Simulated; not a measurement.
# ScNiSb at 2 levels of theory: results, times and hardware

The system is a crystal of composition ScNiSb. A relaxation of cell and atoms at the r²SCAN level (3 atoms, 10×10×10 k mesh) took 75 s, on 1 thread of an Arm Neoverse V1.

Starting cell: 3 atoms, space group F-43m, edges of 4.301 Å, angles of 60°, 18.76 Å³ per atom. Relaxations of cell and atoms, run with an electronic-structure code. Settings: a 10×10×10 k mesh; no spin polarisation. Hardware for each run: 1 thread of an Arm Neoverse V1.
- PBE (plane waves to 420 eV with PAW): 35 s; relaxed volume 19.08 Å³/atom, gap 0.28 eV
- r²SCAN (plane waves to 500 eV with PAW): 75 s; relaxed volume 18.70 Å³/atom, gap 0.36 eV

No ratio is drawn from the two times, since the runs differ in settings.

The r²SCAN run was launched with `dft run input.yaml --threads 1 --pin off --max-ram 2560MiB --backend cpu --events-out ev --progress --plain --runs-dir out`.

Times are wall-clock times, each measured once on a shared host, where other jobs can slow it. The times of the program are those of a development build of December 2026. Gaps are read on the k mesh, which can miss the band edges. Results belong to these settings; their convergence is not shown here.
